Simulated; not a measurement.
# How long does CCSD(T) take for C3H5AlO4?

C3H5AlO4 (SMILES C=C1C=[O+][Al-]([OH])([OH])[O]1) has 13 atoms, and is taken here as neutral and with spin multiplicity 1. A run at the CCSD(T)/def2-SVP level (141 basis functions) finished in 68 s, on 2 threads of an Arm Neoverse V1.

Neighbour distances include: Al–O 1.70 to 1.97 Å, C–O 1.24 to 1.31 Å, C–C 1.35 to 1.46 Å, O–H 0.96 Å. Single points, run with an electronic-structure code. Hardware for each run: 2 threads of an Arm Neoverse V1.
- MP2 (def2-TZVPP, 329 functions; 12 frozen orbitals): 19 s; energy −659.74364 hartree, correlation energy −1.48550 hartree
- CCSD(T) (def2-SVP, 141 functions; 12 frozen orbitals): 68 s; energy −658.91335 hartree, correlation energy −1.25395 hartree

No cost ratio is given, since the runs differ in settings.

Another geometry was used too. Neighbour distances include: Al–O 1.65 to 2.01 Å, C–O 1.22 to 1.31 Å, C–C 1.35 to 1.46 Å, O–H 0.94 Å. Single point, run with an electronic-structure code. Settings: def2-SVP (141 functions); no search from other starts. r²SCAN-D4 took 3.6 s on 2 threads of an Arm Neoverse V1. Result: energy −660.18509 hartree, HOMO–LUMO gap 2.74 eV.

The CCSD(T)/def2-SVP run was launched with `dft run input.yaml --threads 2 --pin off --max-ram 6090MiB --events-out events.jsonl --progress --plain --runs-dir runs`.

Each time is the wall time of a single run on a host shared with other jobs, which makes it rough. The times of the program are those of a development build of December 2026. Unless noted, its times include a search for a lower state from other starts. Results belong to these settings; their convergence is not shown here.
